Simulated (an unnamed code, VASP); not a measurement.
TaBr2 at 2 levels of theory: results, times and hardware

The system is a crystal of composition TaBr2. A run at the r²SCAN level (3 atoms, 8×8×8 k mesh) needed 7.8 min in VASP, with 1 MPI rank on an Intel Xeon (Emerald Rapids).

Starting cell: 3 atoms, space group I4/mmm, edges of 4.972 Å, angles of 122.3°, 122.3° and 86°, 27.88 Å³ per atom. Relaxation of cell and atoms, run with the unnamed code. Further output: populations. Settings: plane waves to 420 eV with PAW; a 6×6×6 k mesh; spin-polarised; PBE on 1 thread of an Arm Neoverse V2. Result: relaxed volume 22.46 Å³/atom, no gap, net moment 1.00 μB.

Another cell: 3 atoms, space group Fm-3m, edges of 4.927 Å, angles of 60°, 28.19 Å³ per atom. Single point, computed with VASP 6.6.1. Settings: plane waves to 550 eV with PAW (Br, Ta_pv); an 8×8×8 k mesh; no spin polarisation. r²SCAN took 7.8 min with 1 MPI rank on an Intel Xeon (Emerald Rapids). Result: no gap, pressure −10.4 GPa.

The time of r²SCAN includes a first step with PBE, which took 1.8 min. A busy host probably lengthened the run of r²SCAN.

Each step of the r²SCAN run was launched with:
    mpirun -np 1 vasp_std > vasp.out

Each time is the wall time of a single run on a host shared with other jobs, which makes it rough. The unnamed code was a development build of December 2026. Results belong to these settings; their convergence is not shown here.
